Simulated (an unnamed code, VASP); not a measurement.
# What PBEsol and HSE06 cost for Al8N8

The system is a slab of composition Al8N8. A run at the HSE06 level (16 atoms, 4×3×1 k mesh) needed 12 min in VASP, on one NVIDIA H100 GPU and 4 MPI ranks on an AMD EPYC 7R13 (Zen 3).

Cell: 16 atoms, edges of 3.096, 4.378 and 23.834 Å, angles of 90°. Single points with forces and stress, run with VASP 6.6.1. Settings: plane waves to 520 eV with PAW (Al, N); no spin polarisation.

| Method | k mesh | Gap (eV) | Largest force (eV/Å) | Wall time | Hardware | Notes |
| --- | --- | --- | --- | --- | --- | --- |
| PBEsol | 6×4×1 | 2.71 | 0.032 | 6.0 min | 1 MPI rank, Intel Xeon Platinum 8259CL (Cascade Lake) |  |
| HSE06 | 4×3×1 | 3.97 | 0.261 | 12 min | 1 × NVIDIA H100 + 4 MPI ranks, AMD EPYC 7R13 (Zen 3) | PRECFOCK = Fast |

No cost ratio is given, since the runs differ in hardware and settings. The time of HSE06 includes a first step with PBE, which took 80 s. A busy host probably lengthened the run of HSE06.

Another structure of this composition, at the start: 16 atoms, edges of 4.976, 5.382 and 18.661 Å, angles of 90°. Relaxation of the atoms, run with the unnamed code. Further output: fields on a grid. Settings: plane waves to 500 eV with PAW (an earlier set); a 6×6×1 k mesh; no spin polarisation. r²SCAN result: gap 3.36 eV.

Each step of the HSE06 run was launched with `mpirun -np 4 vasp_std > vasp.out`.

Each time is the wall time of a single run on a host shared with other jobs, which makes it rough. Other jobs may have used the GPU too. The unnamed code was a development build of December 2026. Gaps lie between the cell's highest filled and lowest empty level on the k mesh. The results hold for the settings shown, and need not be converged.
